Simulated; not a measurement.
CHBrF2 at 5 levels of theory: results, times and hardware

CHBrF2 has 5 atoms, and is taken here with a charge of −1 and with spin multiplicity 2. A run at the RPA@PBE/cc-pVDZ level (74 basis functions) needed 12 s, on 1 thread of an AMD EPYC 7R43 (Zen 3). Every run below took under a minute.

Neighbour distances: C–Br 1.94 Å, C–F 1.33 Å, C–H 1.09 Å. Single points, run with an electronic-structure code. Settings: unrestricted. Each run used 1 thread of an AMD EPYC 7R43 (Zen 3).

Method   Basis                   Energy (hartree)  Correlation energy (hartree)  Wall time  Notes
MP2      6-31G (58 functions)    −2809.69564       −0.49632                      1.3 s      12 frozen orbitals
RPA@PBE  cc-pVDZ (74 functions)  −2810.52304       −0.95532                      12 s       12 frozen orbitals
CCSD     6-31G (58 functions)    −2809.70174       −0.50242                      4.8 s      12 frozen orbitals
CCSD(T)  6-31G (58 functions)    −2809.70887       −0.50954                      6.9 s      12 frozen orbitals

No ratio to MP2/6-31G is drawn for RPA@PBE/cc-pVDZ, CCSD/6-31G or CCSD(T)/6-31G, because of different settings or searches for a lower state. MP2/6-31G gives 97 % of the correlation energy of CCSD(T)/6-31G.

Another geometry was used too. Neighbour distances: C–Br 1.94 Å, C–F 1.33 Å, C–H 1.10 Å. Single point, computed with an electronic-structure code. Settings: def2-TZVPD (183 functions); unrestricted; no search from other starts. PBE0 took 36 s on 1 thread of an AMD EPYC (Zen 3). Result: energy −2812.08930 hartree.

The RPA@PBE/cc-pVDZ run was launched with:
    dft run in.yaml --threads 1 --pin off --max-ram 3480MiB --events-out events.jsonl --progress --plain --runs-dir runs

Each time is the wall time of a single run on a host shared with other jobs, which makes it rough. The program was a development build of December 2026, and later builds may differ in speed. Unless noted, its times include a search for a lower state from other starts. The results hold for the settings shown, and need not be converged.
